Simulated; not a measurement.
# Timings for C2H4Zn: r²SCAN and PBE0

C2H4Zn (SMILES C=[CH][ZnH]) has 7 atoms, and is taken here as neutral and with spin multiplicity 3, which need not be its ground state. A run at the PBE0/def2-TZVPD level (161 basis functions) finished in 34 s, on 2 threads of an AMD EPYC (Zen 3). Every run below took under a minute.

Neighbour distances: Zn–C 1.93 Å, C–C 1.33 Å, Zn–H 1.54 Å, C–H 1.09 Å. Single point, computed with an electronic-structure code. Settings: def2-TZVPD (161 functions); unrestricted. PBE0 took 34 s on 2 threads of an AMD EPYC (Zen 3). Result: energy −1857.49021 hartree.

Another geometry was used too. Neighbour distances: Zn–C 1.99 Å, C–C 1.33 Å, Zn–H 1.54 Å, C–H 1.08 to 1.09 Å. Single point, computed with an electronic-structure code. Settings: def2-SVP (79 functions); unrestricted; no search from other starts. r²SCAN-D4 took 6.3 s on 2 threads of an AMD EPYC (Zen 3). Result: energy −1857.42416 hartree.

The PBE0/def2-TZVPD run was launched with `dft run input.yaml --threads 2 --pin off --max-ram 4350MiB --events-out events.jsonl --progress --plain --runs-dir runs`.

Times are wall-clock times, each measured once on a host shared with other jobs, which makes it rough. The program was a development build of December 2026, and later builds may differ in speed. Unless noted, its times include a search for a lower state from other starts. Results belong to these settings; their convergence is not shown here.
